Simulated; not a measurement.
# Timings for CuSiH4O: PBE, CCSD(T) and more

CuSiH4O (SMILES O[SiH3].[Cu+]) has 7 atoms, and is taken here with a charge of +1 and with spin multiplicity 1. A run at the CCSD(T)/def2-TZVPPD level (223 basis functions) finished in 49 s, on 4 threads of an Arm Neoverse V2. Every run below took under a minute.

Neighbour distances: Si–O 1.73 Å, Si–H 1.47 to 1.48 Å, O–H 0.96 Å. No bond of normal length joins Cu and SiH4O, which come within 2.86 Å. Single points, run with an electronic-structure code. Settings: def2-TZVPPD (223 functions). Each one ran with 4 threads of an Arm Neoverse V2.

| Method | Energy (hartree) | Correlation energy (hartree) | HOMO–LUMO gap (eV) | Wall time | Notes |
| --- | --- | --- | --- | --- | --- |
| PBE-D4 | −2006.94163 | – | – | 2.3 s |  |
| r²SCAN-D4 | −2007.33905 | – | – | 3.6 s |  |
| B3LYP-D4 | −2007.51305 | – | – | 2.3 s |  |
| PBE0-D4 | −2006.98332 | – | 3.67 | 2.1 s |  |
| ωB97M-V | −2007.29430 | – | – | 7.0 s |  |
| CCSD(T) | −2005.74742 | −0.82461 | – | 49 s | 15 frozen orbitals |

On like hardware and at like settings, r²SCAN-D4 took about 1.6 times as long as PBE-D4, ωB97M-V about 3.1 times and CCSD(T) about 21 times.

The CCSD(T) run was launched with `dft run in.yaml --threads 4 --pin off --events-out ev --progress --plain --max-ram 9574MiB`.

Times are wall-clock times, each measured once on a host shared with other jobs, which makes it rough. The times of the program are those of a development build of December 2026. Unless noted, its times include a search for a lower state from other starts. The results hold for the settings shown, and need not be converged.
